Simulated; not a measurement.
# C2H3AlF2Zn at 4 levels of theory: results, times and hardware

C2H3AlF2Zn (SMILES C=[CH][Zn][Al]([F])[F]) has 9 atoms, and is taken here as neutral and with spin multiplicity 1. A run at the CCSD(T)/def2-SVP level (120 basis functions) finished in 35 s, on 2 threads of an Arm Neoverse V1. Every run below took under a minute.

Neighbour distances include: Zn–Al 2.46 Å, Zn–C 1.94 Å, Al–F 1.67 Å, C–C 1.34 Å. Single points, run with an electronic-structure code. Each run used 2 threads of an Arm Neoverse V1.
- PBE0 (def2-SVPD, 168 functions; also forces): 6.9 s; energy −2298.48786 hartree, HOMO–LUMO gap 5.39 eV, dipole 2.92 D
- MP2 (def2-TZVPP, 272 functions; 14 frozen orbitals): 11 s; energy −2298.06989 hartree, correlation energy −1.73035 hartree
- CCSD(T) (def2-SVP, 120 functions; 14 frozen orbitals): 35 s; energy −2296.75995 hartree, correlation energy −1.09574 hartree

No ratio to PBE0/def2-SVPD is drawn for MP2/def2-TZVPP or CCSD(T)/def2-SVP, since the runs differ in settings.

Another geometry was used too. Neighbour distances include: Zn–Al 2.42 Å, Zn–C 2.03 Å, Al–F 1.66 Å, C–C 1.31 Å. Single point, run with an electronic-structure code. Settings: def2-SVP (120 functions); no search from other starts. r²SCAN-D4 took 3.3 s on 2 threads of an Arm Neoverse V1. Result: energy −2298.90291 hartree.

The CCSD(T)/def2-SVP run was launched with `dft run input.yaml --threads 2 --pin off --max-ram 4350MiB --events-out events.jsonl --progress --plain --runs-dir runs`.

Times are wall-clock times, each measured once on a shared host, where other jobs can slow it. The times of the program are those of a development build of December 2026. Unless noted, its times include a search for a lower state from other starts. The results hold for the settings shown, and need not be converged.
